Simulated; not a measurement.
# Timings for Si2H4SeO2: LDA, CCSD(T) and more

Si2H4SeO2 has 9 atoms, and is taken here as neutral and with spin multiplicity 1. A run at the CCSD(T)/def2-TZVPP level (250 basis functions) needed 2.0 min, on 4 threads of an Intel Xeon Platinum 8488C (Sapphire Rapids). Every run below took under five minutes.

Neighbour distances include: Si–Se 2.28 to 2.29 Å, Si–Si 2.60 Å, Si–O 1.62 to 1.66 Å, Si–H 1.47 to 1.48 Å. Single points, computed with an electronic-structure code. Hardware for each run: 4 threads of an Intel Xeon Platinum 8488C (Sapphire Rapids).

| Method | Basis | Energy (hartree) | Correlation energy (hartree) | HOMO–LUMO gap (eV) | Dipole (D) | Wall time | Notes |
| --- | --- | --- | --- | --- | --- | --- | --- |
| LDA | def2-TZVPP (250 functions) | −3126.85922 | – | 4.61 | – | 1.1 s |  |
| revPBE-D4 | def2-TZVPP (250 functions) | −3133.32315 | – | 4.80 | – | 1.7 s |  |
| B97M-V | def2-TZVPP (250 functions) | −3133.04623 | – | 5.34 | – | 5.5 s |  |
| r²SCAN-D4 | def2-TZVPP (250 functions) | −3133.54837 | – | 5.36 | 1.19 | 3.4 s | also forces |
| HSE06-D4 | def2-TZVPP (250 functions) | −3132.98156 | – | 5.96 | – | 3.2 s |  |
| PBE0-D4 | def2-TZVPP (250 functions) | −3132.99855 | – | 6.72 | – | 2.8 s |  |
| r²SCANh-D4 | def2-TZVPP (250 functions) | −3133.53342 | – | 6.06 | – | 4.1 s |  |
| PBE-QIDH | def2-TZVPP (250 functions) | −3132.49003 | – | – | – | 4.8 s | 21 frozen orbitals |
| MP2 | def2-QZVPP (463 functions) | −3131.47136 | −1.33655 | – | – | 19 s | 21 frozen orbitals |
| RPA@PBE | def2-TZVPP (250 functions) | −3131.51899 | −1.53420 | – | – | 4.1 s | 21 frozen orbitals |
| CCSD(T) | def2-TZVPP (250 functions) | −3131.09918 | −1.03754 | – | – | 2.0 min | 21 frozen orbitals |

On like hardware and at like settings, PBE-QIDH/def2-TZVPP took about 4.2 times as long as LDA/def2-TZVPP, RPA@PBE/def2-TZVPP about 3.5 times and CCSD(T)/def2-TZVPP about 110 times. No ratio to LDA/def2-TZVPP is drawn for r²SCAN-D4/def2-TZVPP or MP2/def2-QZVPP, since the runs differ in settings.

The CCSD(T)/def2-TZVPP run was launched with `dft run in.yaml --threads 4 --pin off --events-out ev --progress --plain --max-ram 10444MiB`.

Each time is the wall time of a single run on a host shared with other jobs, which makes it rough. The program was a development build of December 2026, and later builds may differ in speed. Unless noted, its times include a search for a lower state from other starts. The results hold for the settings shown, and need not be converged.
